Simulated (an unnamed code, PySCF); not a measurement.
# How long does CCSD(T) take for C3H5B2FO?

C3H5B2FO (SMILES BOB(F)C#CC) has 12 atoms, and is taken here as neutral and with spin multiplicity 1. A run at the CCSD(T)/def2-SVP level (123 basis functions) needed 28 s in the unnamed code, on 2 threads of an Arm Neoverse V1.

Neighbour distances include: B–F 1.34 Å, B–O 1.34 to 1.35 Å, C–C 1.23 to 1.45 Å, B–C 1.52 Å. Single points, run with the unnamed code. Hardware for each run: 2 threads of an Arm Neoverse V1.

| Method | Basis | Energy (hartree) | Correlation energy (hartree) | Wall time | Notes |
| --- | --- | --- | --- | --- | --- |
| MP2 | def2-TZVPP (287 functions) | −341.56776 | −1.13740 | 9.0 s | 7 frozen orbitals |
| CCSD(T) | def2-SVP (123 functions) | −341.01942 | −0.98596 | 28 s | 7 frozen orbitals |

No ratio is drawn from the two times, since the runs differ in settings.

Another geometry was used too. Neighbour distances include: B–F 1.35 Å, B–O 1.30 to 1.31 Å, C–C 1.21 to 1.44 Å, B–C 1.52 Å. NMR calculation with field gradients and fields on a grid, computed with PySCF 2.14.0 (with in-house routines). Settings: pcSseg-1 (144 functions); density fitting; PBE0. Result: mean C shielding 120.9 ppm, mean H shielding 28.29 ppm, HOMO–LUMO gap 7.25 eV.

Neighbour distances include: B–F 1.35 Å, B–O 1.30 to 1.31 Å, C–C 1.21 to 1.44 Å, B–C 1.52 Å. Single point, run with the unnamed code. Settings: def2-SVP (123 functions); no search from other starts. r²SCAN-D4 took 2.0 s on 2 threads of an Arm Neoverse V1. Result: energy −341.73695 hartree.

The CCSD(T)/def2-SVP run was launched with `dft run input.yaml --threads 2 --pin off --max-ram 4350MiB --events-out events.jsonl --progress --plain --runs-dir runs`.

Each time is the wall time of a single run on a host shared with other jobs, which makes it rough. The times of the unnamed code are those of a development build of December 2026. Unless noted, its times include a search for a lower state from other starts. Results belong to these settings; their convergence is not shown here.
